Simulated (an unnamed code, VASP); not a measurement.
# How long does r²SCAN take for CsAuCl4?

The system is a crystal of composition CsAuCl4. A relaxation of cell and atoms at the r²SCAN+rVV10 level (6 atoms, 4×4×6 k mesh) finished in 81 min in VASP, with 1 MPI rank on an Intel Xeon.

Starting cell: 6 atoms, space group Cmmm, edges of 7.047, 7.047 and 4.056 Å, angles of 90°, 90° and 91.4°, 33.56 Å³ per atom. Relaxation of cell and atoms, run with VASP 6.6.1. Settings: plane waves to 550 eV with PAW (Au, Cl, Cs_sv); a 4×4×6 k mesh; no spin polarisation. r²SCAN+rVV10 took 81 min with 1 MPI rank on an Intel Xeon. Result: relaxed volume 33.76 Å³/atom, gap 0.03 eV.

The time of r²SCAN+rVV10 includes a first relaxation with PBE, which took 14 min.

Starting cell: 6 atoms, space group Cmmm, edges of 6.630, 6.630 and 4.442 Å, angles of 90°, 90° and 91.4°, 32.53 Å³ per atom. Relaxation of cell and atoms, computed with the unnamed code. Settings: plane waves to 420 eV with PAW; a 4×4×6 k mesh; no spin polarisation; PBEsol. Result: relaxed volume 33.56 Å³/atom, no gap.

Each step of the r²SCAN+rVV10 run was launched with `mpirun -np 1 vasp_std > vasp.out`.

Times are wall-clock times, each measured once on a host shared with other jobs, which makes it rough. The unnamed code was a development build of December 2026. Gaps are read on the k mesh, which can miss the band edges. The results hold for the settings shown, and need not be converged.
